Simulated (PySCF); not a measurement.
# How long does PBE0 take for C4H7FO4?

C4H7FO4 (SMILES OCC1(F)OCOCO1) has 16 atoms, and is taken here as neutral and with spin multiplicity 1. An NMR calculation at the PBE0/pcSseg-1 level (188 basis functions) took 26 s in PySCF, on 1 thread of an Arm Neoverse V1.

Neighbour distances include: C–F 1.40 Å, C–O 1.37 to 1.42 Å, C–C 1.54 Å, O–H 0.97 Å. NMR calculations, computed with PySCF 2.14.0 (with in-house routines). Settings: density fitting. Each one ran with 1 thread of an Arm Neoverse V1.
- BP86 (ANO-RCC-VDZP, 161 functions): 2.1 min; mean C shielding 90.9 ppm, mean H shielding 27.20 ppm, HOMO–LUMO gap 6.42 eV
- PBE0 (pcSseg-1, 188 functions): 26 s; mean C shielding 92.9 ppm, mean H shielding 27.26 ppm, HOMO–LUMO gap 9.52 eV

No cost ratio is given, since the runs differ in settings.

Each time is the wall time of a single run on a host shared with other jobs, which makes it rough. The results hold for the settings shown, and need not be converged.
